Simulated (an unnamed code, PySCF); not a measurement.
# C5H3OP at 4 levels of theory: results, times and hardware

C5H3OP (SMILES P#Cc1ccoc1) has 10 atoms, and is taken here as neutral and with spin multiplicity 1. A run at the CCSD(T)/def2-SVP level (117 basis functions) finished in 26 s in the unnamed code, on 2 threads of an Intel Xeon at 2.7 GHz.

Neighbour distances: C–P 1.57 Å, C–O 1.35 to 1.37 Å, C–C 1.37 to 1.45 Å, C–H 1.09 Å. Single points, run with the unnamed code. Each one ran with 2 threads of an Intel Xeon at 2.7 GHz.

| Method | Basis | Energy (hartree) | Correlation energy (hartree) | Wall time | Notes |
| --- | --- | --- | --- | --- | --- |
| MP2 | def2-TZVPP (270 functions) | −607.86438 | −1.15374 | 20 s | 11 frozen orbitals |
| CCSD(T) | def2-SVP (117 functions) | −607.31033 | −1.01694 | 26 s | 11 frozen orbitals |

No ratio is drawn from the two times, since the runs differ in settings.

Another geometry was used too. Neighbour distances: C–P 1.56 Å, C–O 1.34 to 1.35 Å, C–C 1.36 to 1.43 Å, C–H 1.07 Å. NMR calculation with field gradients, run with PySCF 2.14.0 (with in-house routines). Settings: pcSseg-1 (141 functions); density fitting; PBE0 on 1 thread of an Arm Neoverse V1. Result: mean C shielding 43.7 ppm, mean H shielding 24.32 ppm, HOMO–LUMO gap 5.03 eV.

Neighbour distances: C–P 1.56 Å, C–O 1.34 to 1.35 Å, C–C 1.36 to 1.43 Å, C–H 1.07 Å. Single point, computed with the unnamed code. Settings: def2-SVP (117 functions); no search from other starts. r²SCAN-D4 took 3.0 s on 2 threads of an Intel Xeon at 2.7 GHz. Result: energy −608.36595 hartree.

The CCSD(T)/def2-SVP run was launched with `dft run input.yaml --threads 2 --pin off --max-ram 4350MiB --events-out events.jsonl --progress --plain --runs-dir runs`.

Each time is the wall time of a single run on a host shared with other jobs, which makes it rough. The times of the unnamed code are those of a development build of December 2026. Unless noted, its times include a search for a lower state from other starts. The results hold for the settings shown, and need not be converged.
